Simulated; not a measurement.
# How long does CCSD(T) take for Cd2SCl2?

Cd2SCl2 has 5 atoms, and is taken here as neutral and with spin multiplicity 1. A run at the CCSD(T)/def2-SVP level (116 basis functions) took 26 s, on 4 threads of an Arm Neoverse V1, building on an earlier run. Every run below took under a minute.

Neighbour distances: Cd–Cd 3.47 Å, Cd–Cl 2.29 Å, Cd–S 2.33 Å. Single points, run with an electronic-structure code. Settings: no search from other starts; core potential; started from an earlier run. Hardware for each run: 4 threads of an Arm Neoverse V1.

| Method | Basis | Energy (hartree) | Correlation energy (hartree) | HOMO–LUMO gap (eV) | Wall time | Notes |
| --- | --- | --- | --- | --- | --- | --- |
| PBE-D4 | def2-TZVP (191 functions) | −1653.80148 | – | 3.43 | 2.7 s |  |
| B97M-V | def2-TZVP (191 functions) | −1653.98329 | – | 3.81 | 10 s |  |
| r²SCAN-D4 | def2-TZVP (191 functions) | −1654.36569 | – | 3.89 | 6.5 s |  |
| B3LYP-D4 | def2-TZVP (191 functions) | −1654.49934 | – | 4.87 | 5.5 s |  |
| HSE06-D4 | def2-TZVP (191 functions) | −1653.86249 | – | 4.65 | 6.0 s |  |
| r²SCAN0-D4 | def2-TZVP (191 functions) | −1654.28085 | – | 5.68 | 9.5 s |  |
| B2PLYP | def2-TZVP (191 functions) | −1653.65657 | – | – | 8.0 s | 15 frozen orbitals |
| MP2 | def2-TZVP (191 functions) | −1652.01537 | −1.53800 | – | 3.5 s | 15 frozen orbitals |
| RPA@PBE | def2-TZVP (191 functions) | −1652.56983 | −2.17637 | – | 6.5 s | 15 frozen orbitals |
| CCSD(T) | def2-SVP (116 functions) | −1651.10171 | −1.14926 | – | 26 s | 15 frozen orbitals |

No ratio to PBE-D4/def2-TZVP is drawn for the higher levels, because of different settings or a start from an earlier run.

The CCSD(T)/def2-SVP run was launched with `dft run in.yaml --threads 4 --pin off --events-out ev --progress --plain --max-ram 3916MiB`.

Times are wall-clock times, each measured once on a host shared with other jobs, which makes it rough. The times of the program are those of a development build of December 2026. Results belong to these settings; their convergence is not shown here.
